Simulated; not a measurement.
# Timings for C3H9F6Ge3N3: PBE, RPA@PBE and more

C3H9F6Ge3N3 has 24 atoms, and is taken here as neutral and with spin multiplicity 1. A run at the RPA@PBE/def2-TZVP level (570 basis functions) finished in 24 s, on one NVIDIA H100 GPU and 2 threads of an AMD EPYC 7R13 (Zen 3), building on an earlier run.

Neighbour distances: Ge–F 1.75 Å, Ge–N 1.82 Å, C–N 1.48 Å, C–H 1.11 Å. Single points, run with an electronic-structure code. Settings: no search from other starts. Hardware for each run: one NVIDIA H100 GPU and 2 threads of an AMD EPYC 7R13 (Zen 3).

| Method | Basis | Energy (hartree) | Correlation energy (hartree) | HOMO–LUMO gap (eV) | Wall time | Notes |
| --- | --- | --- | --- | --- | --- | --- |
| PBE-D4 | def2-TZVP (570 functions) | −7112.95074 | – | 4.20 | 23 s | density fitting; started from an earlier run |
| r²SCAN-D4 | def2-TZVP (570 functions) | −7114.37534 | – | 4.82 | 22 s | density fitting; started from an earlier run |
| HF | 6-31G (207 functions) | −7104.03852 | – | 14.13 | 16 s |  |
| B3LYP-D4 | 6-31G (207 functions) | −7113.35797 | – | 5.82 | 17 s |  |
| ωB97M-V | def2-TZVP (570 functions) | −7114.20526 | – | 11.08 | 23 s | density fitting; started from an earlier run |
| ωB97X-V | def2-TZVP (570 functions) | −7113.94768 | – | 11.41 | 27 s | density fitting; started from an earlier run |
| MP2 | def2-TZVP (570 functions) | −7109.00158 | −3.34596 | – | 21 s | 39 frozen orbitals; started from an earlier run |
| RPA@PBE | def2-TZVP (570 functions) | −7110.46869 | −5.06010 | – | 24 s | 39 frozen orbitals; started from an earlier run |

No ratio to PBE-D4/def2-TZVP is drawn for the higher levels, because of different settings or a start from an earlier run. A busy host probably lengthened these runs.

The RPA@PBE/def2-TZVP run was launched with `dft run in.yaml --threads 2 --pin off --events-out ev --progress --plain --max-ram 32768MiB --backend cuda --devices 0, --max-vram 18GiB`.

Times are wall-clock times, each measured once on a host shared with other jobs, which makes it rough. Other jobs may have used the GPU too. The times of the program are those of a development build of December 2026. Results belong to these settings; their convergence is not shown here.
